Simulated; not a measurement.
# C3HBeZn at 4 levels of theory: results, times and hardware

C3HBeZn has 6 atoms, and is taken here as neutral and with spin multiplicity 2. A run at the CCSD(T)/def2-SVP level (87 basis functions) needed 23 s, on 2 threads of an Intel Xeon Platinum 8375C (Ice Lake). Every run below took under a minute.

Neighbour distances include: Zn–C 2.08 to 2.42 Å, Be–Zn 2.24 Å, C–C 1.29 to 1.35 Å, Be–C 1.64 Å. Single points, run with an electronic-structure code. Settings: unrestricted. Hardware for each run: 2 threads of an Intel Xeon Platinum 8375C (Ice Lake).
- PBE0 (def2-TZVPD, 193 functions; also forces): 10 s; energy −1908.50788 hartree, dipole 2.75 D
- MP2 (def2-TZVPP, 190 functions; 8 frozen orbitals): 15 s; energy −1907.80788 hartree, correlation energy −1.31213 hartree
- CCSD(T) (def2-SVP, 87 functions; 8 frozen orbitals): 23 s; energy −1906.88163 hartree, correlation energy −0.77974 hartree

No ratio to PBE0/def2-TZVPD is drawn for MP2/def2-TZVPP or CCSD(T)/def2-SVP, since the runs differ in settings. ⟨S²⟩ of the unrestricted determinant reaches 1.02, against 0.75 for a pure spin state.

Another geometry was used too. Neighbour distances include: Zn–C 2.19 to 2.46 Å, Be–Zn 2.19 Å, C–C 1.28 to 1.31 Å, Be–C 1.61 Å. Single point, run with an electronic-structure code. Settings: def2-SVP (87 functions); unrestricted; no search from other starts. r²SCAN-D4 took 2.8 s on 2 threads of an Intel Xeon Platinum 8375C (Ice Lake). Result: energy −1908.43053 hartree.

The CCSD(T)/def2-SVP run was launched with `dft run input.yaml --threads 2 --pin off --max-ram 4350MiB --events-out events.jsonl --progress --plain --runs-dir runs`.

Each time is the wall time of a single run on a shared host, where other jobs can slow it. The times of the program are those of a development build of December 2026. Unless noted, its times include a search for a lower state from other starts. The results hold for the settings shown, and need not be converged.
